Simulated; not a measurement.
# The cost of calculations on C2H8OSn

C2H8OSn has 12 atoms, and is taken here as neutral and with spin multiplicity 3, which need not be its ground state. A run at the PBE0-D4/def2-TZVP level (191 basis functions) took 8.0 s, on 4 threads of an Intel Xeon at 2.7 GHz. Every run below took under ten seconds.

Neighbour distances include: Sn–O 2.00 Å, C–O 1.41 Å, C–C 1.52 Å, Sn–H 1.71 to 1.72 Å. Single points, computed with an electronic-structure code. Settings: def2-TZVP (191 functions); unrestricted; no search from other starts; core potential. Hardware for each run: 4 threads of an Intel Xeon at 2.7 GHz.
- PBE-D4 (started from an earlier run): 3.6 s; energy −370.21178 hartree
- r²SCAN-D4 (started from an earlier run): 4.9 s; energy −370.39552 hartree
- PBE0-D4: 8.0 s; energy −370.22697 hartree

No ratio to PBE-D4 is drawn for r²SCAN-D4 or PBE0-D4, because of different settings or a start from an earlier run.

The PBE0-D4 run was launched with `dft run in.yaml --threads 4 --pin off --events-out ev --progress --plain --max-ram 3916MiB`.

Times are wall-clock times, each measured once on a shared host, where other jobs can slow it. The program was a development build of December 2026, and later builds may differ in speed. Results belong to these settings; their convergence is not shown here.
